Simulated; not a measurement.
# The cost of calculations on Si5NH12Cl

Si5NH12Cl has 19 atoms, and is taken here as neutral and with spin multiplicity 1. A run at the CCSD(T)/def2-TZVPP level (451 basis functions) took 22 s, on one NVIDIA H100 GPU and 5 threads of an AMD EPYC 7R13 (Zen 3). Every run below took under a minute.

Neighbour distances include: Si–Cl 2.07 Å, Si–Si 2.34 to 2.35 Å, Si–N 1.71 to 1.75 Å, Si–H 1.48 to 1.49 Å. The geometry need not be a minimum. Single points, run with an electronic-structure code. Hardware for each run: one NVIDIA H100 GPU and 5 threads of an AMD EPYC 7R13 (Zen 3).

| Method | Basis | Energy (hartree) | Correlation energy (hartree) | HOMO–LUMO gap (eV) | Wall time | Notes |
| --- | --- | --- | --- | --- | --- | --- |
| BLYP-D4 | def2-TZVPP (451 functions) | −1969.79483 | – | – | 11 s |  |
| PBE-D4 | def2-TZVPP (451 functions) | −1968.80885 | – | – | 13 s |  |
| B97M-V | def2-TZVPP (451 functions) | −1969.32344 | – | – | 8.5 s |  |
| r²SCAN-D4 | def2-TZVPP (451 functions) | −1969.62523 | – | – | 9.5 s |  |
| B3LYP-D4 | def2-TZVPP (451 functions) | −1969.97980 | – | – | 7.5 s |  |
| PBE0-D4 | def2-TZVPP (451 functions) | −1969.00292 | – | 6.27 | 6.5 s |  |
| ωB97M-V | def2-TZVPP (451 functions) | −1969.63589 | – | – | 16 s |  |
| PBE-QIDH | def2-TZVPP (451 functions) | −1968.46812 | – | – | 14 s | 31 frozen orbitals |
| MP2 | def2-QZVPP (837 functions) | −1966.96200 | −1.10980 | – | 17 s | 31 frozen orbitals |
| RPA@PBE | def2-TZVPP (451 functions) | −1967.57302 | −1.89120 | – | 14 s | 31 frozen orbitals |
| CCSD(T) | def2-TZVPP (451 functions) | −1966.97925 | −1.18743 | – | 22 s | 31 frozen orbitals |

No ratio to PBE-D4/def2-TZVPP is drawn for the higher levels, because of different settings or a GPU on a shared host. A busy host probably lengthened several of these runs.

The CCSD(T)/def2-TZVPP run was launched with `dft run in.yaml --threads 5 --pin off --events-out ev --progress --plain --max-ram 66560MiB --backend cuda --devices 0, --max-vram 37GiB`.

Times are wall-clock times, each measured once on a host shared with other jobs, which makes it rough. Other jobs may have used the GPU too. The program was a development build of December 2026, and later builds may differ in speed. Unless noted, its times include a search for a lower state from other starts. The results hold for the settings shown, and need not be converged.
